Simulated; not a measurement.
# GaNH2BrF: results and run times by method

GaNH2BrF has 6 atoms, and is taken here with a charge of +1 and with spin multiplicity 2. A run at the B97/pcseg-2 level (174 basis functions) needed 17 s, on 4 threads of an Arm Neoverse V2. Every run below took under a minute.

Neighbour distances: Ga–Br 2.26 Å, Ga–F 1.74 Å, Ga–N 1.79 Å, N–H 1.00 to 1.01 Å. Single points with forces, run with an electronic-structure code. Settings: unrestricted. Each one ran with 4 threads of an Arm Neoverse V2.
- B97 (pcseg-2, 174 functions): 17 s; energy −4654.44558 hartree
- revPBE0-D3(BJ) (def2-mTZVP, 116 functions): 6.5 s; energy −4654.23158 hartree

No cost ratio is given, since the runs differ in settings.

The B97/pcseg-2 run was launched with `dft run in.yaml --threads 4 --pin off --events-out ev --progress --plain --max-ram 10444MiB`.

Each time is the wall time of a single run on a shared host, where other jobs can slow it. The times of the program are those of a development build of December 2026. Unless noted, its times include a search for a lower state from other starts. Results belong to these settings; their convergence is not shown here.
